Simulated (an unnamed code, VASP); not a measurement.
# PbSn2O3 at 2 levels of theory: results, times and hardware

The system is a crystal of composition PbSn2O3. A run at the r²SCAN level (12 atoms, 8×4×6 k mesh) finished in 2.4 min in the unnamed code, on 1 thread of an AMD EPYC 7R43 (Zen 3).

Starting cell: 12 atoms, space group Pmmn, edges of 3.860, 11.580 and 4.870 Å, angles of 90°, 18.14 Å³ per atom. Relaxation of cell and atoms, run with VASP 6.6.1. Settings: plane waves to 600 eV with PAW (O, Pb_d, Sn_d); a 3×1×3 k mesh; no spin polarisation; PBE. Result: relaxed volume 19.51 Å³/atom, gap 1.67 eV.

Another cell: 12 atoms, space group Pmmn, edges of 3.966, 11.616 and 5.219 Å, angles of 90°, 20.04 Å³ per atom. Single point with forces and stress, computed with the unnamed code. Settings: plane waves to 500 eV with PAW; an 8×4×6 k mesh; no spin polarisation. r²SCAN took 2.4 min on 1 thread of an AMD EPYC 7R43 (Zen 3). Result: gap 1.19 eV, pressure −3.5 GPa, largest force 0.501 eV/Å.

The forces show that the atoms are well away from equilibrium.

The r²SCAN run was launched with `dft run input.yaml --threads 1 --pin off --max-ram 2560MiB --backend cpu --events-out ev --progress --plain --runs-dir out`.

Times are wall-clock times, each measured once on a shared host, where other jobs can slow it. The times of the unnamed code are those of a development build of December 2026. Gaps are read on the k mesh, which can miss the band edges. Results belong to these settings; their convergence is not shown here.
